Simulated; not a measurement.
# C2H7Si: results and run times by method

C2H7Si has 10 atoms, and is taken here with a charge of +1 and with spin multiplicity 1. A run at the CCSD(T)/def2-TZVPP level (202 basis functions) finished in 52 s, on 2 threads of an Arm Neoverse V1.

Neighbour distances: Si–C 1.80 Å, C–C 1.34 Å, Si–H 1.47 Å, C–H 1.09 Å. No bond of normal length joins C2H5Si, H and H, which come within 0.78 Å. Single points, computed with an electronic-structure code. Settings: def2-TZVPP (202 functions). Hardware for each run: 2 threads of an Arm Neoverse V1.

| Method | Energy (hartree) | Correlation energy (hartree) | HOMO–LUMO gap (eV) | Wall time | Notes |
| --- | --- | --- | --- | --- | --- |
| PBE-D4 | −369.33001 | – | – | 2.3 s |  |
| r²SCAN-D4 | −369.51377 | – | – | 4.9 s |  |
| B3LYP-D4 | −369.63537 | – | – | 2.6 s |  |
| PBE0-D4 | −369.37095 | – | 6.37 | 2.9 s |  |
| ωB97M-V | −369.51569 | – | – | 9.5 s |  |
| CCSD(T) | −368.96741 | −0.51718 | – | 52 s | 7 frozen orbitals |

At the same numerical settings on the same kind of machine, r²SCAN-D4 took about 2.1 times as long as PBE-D4, ωB97M-V about 4.1 times and CCSD(T) about 23 times.

The CCSD(T) run was launched with `dft run in.yaml --threads 2 --pin off --events-out ev --progress --plain --max-ram 4352MiB`.

Times are wall-clock times, each measured once on a host shared with other jobs, which makes it rough. The program was a development build of December 2026, and later builds may differ in speed. Unless noted, its times include a search for a lower state from other starts. The results hold for the settings shown, and need not be converged.
